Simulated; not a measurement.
# Timings for C3H3ClF2: HF and r²SCAN

C3H3ClF2 (SMILES CC(Cl)=C(F)F) has 9 atoms, and is taken here as neutral and with spin multiplicity 1. A run at the r²SCAN-D4/def2-SVP level (103 basis functions) finished in 1.5 s, on 2 threads of an Arm Neoverse V2. Every run below took under ten seconds.

Neighbour distances: C–Cl 1.73 Å, C–F 1.33 Å, C–C 1.33 to 1.49 Å, C–H 1.09 Å. Single points, computed with an electronic-structure code. Each one ran with 2 threads of an Arm Neoverse V2.
- r²SCAN-D4 (def2-SVP, 103 functions; no search from other starts): 1.5 s; energy −775.41324 hartree
- HF (STO-3G, 37 functions): 0.14 s; energy −764.58181 hartree

No ratio is drawn from the two times, since the runs differ in settings.

The r²SCAN-D4/def2-SVP run was launched with `dft run input.yaml --threads 2 --pin off --max-ram 4350MiB --events-out events.jsonl --progress --plain --runs-dir runs`.

Times are wall-clock times, each measured once on a host shared with other jobs, which makes it rough. The program was a development build of December 2026, and later builds may differ in speed. Unless noted, its times include a search for a lower state from other starts. The results hold for the settings shown, and need not be converged.
